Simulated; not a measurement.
C2H7AlSi: results and run times by method

C2H7AlSi (SMILES [CH3][Al]1[CH2][SiH2]1) has 11 atoms, and is taken here as neutral and with spin multiplicity 1. A run at the CCSD(T)/def2-TZVPP level (244 basis functions) needed 8.8 min, on 2 threads of an Arm Neoverse V1. Every run below took under ten minutes.

Neighbour distances include: Al–Si 2.33 Å, Si–C 1.93 Å, Al–C 1.95 Å, Si–H 1.49 Å. Single points, run with an electronic-structure code. Hardware for each run: 2 threads of an Arm Neoverse V1.

Method        Basis                       Energy (hartree)  Correlation energy (hartree)  HOMO–LUMO gap (eV)  Dipole (D)  Wall time  Notes
LDA           def2-TZVPP (244 functions)  −609.36172        –                             2.52                –           2.2 s
revPBE-D4     def2-TZVPP (244 functions)  −612.23458        –                             2.69                –           3.5 s
B97M-V        def2-TZVPP (244 functions)  −612.22162        –                             2.94                –           15 s
r²SCAN-D4     def2-TZVPP (244 functions)  −612.24550        –                             3.05                2.11        8.0 s      also forces
CAM-B3LYP-D4  def2-TZVPP (244 functions)  −612.31111        –                             6.59                –           6.0 s
HSE06-D4      def2-TZVPP (244 functions)  −611.99947        –                             3.61                –           5.5 s
PBE0-D4       def2-TZVPP (244 functions)  −612.01779        –                             4.38                –           4.8 s
B2PLYP        def2-TZVPP (244 functions)  −612.02744        –                             –                   –           9.1 s      12 frozen orbitals
MP2           def2-QZVPP (464 functions)  −611.26104        −0.58596                      –                   –           35 s       12 frozen orbitals
RPA@PBE       def2-TZVPP (244 functions)  −611.59365        −0.98569                      –                   –           11 s       12 frozen orbitals
CCSD(T)       def2-TZVPP (244 functions)  −611.28111        −0.62527                      –                   –           8.8 min    12 frozen orbitals

At the same numerical settings on the same kind of machine, B2PLYP/def2-TZVPP took about 4.1 times as long as LDA/def2-TZVPP, RPA@PBE/def2-TZVPP about 4.7 times and CCSD(T)/def2-TZVPP about 240 times. No ratio to LDA/def2-TZVPP is drawn for r²SCAN-D4/def2-TZVPP or MP2/def2-QZVPP, since the runs differ in settings.

The CCSD(T)/def2-TZVPP run was launched with:
    dft run in.yaml --threads 2 --pin off --events-out ev --progress --plain --max-ram 4352MiB

Times are wall-clock times, each measured once on a shared host, where other jobs can slow it. The times of the program are those of a development build of December 2026. Unless noted, its times include a search for a lower state from other starts. Results belong to these settings; their convergence is not shown here.
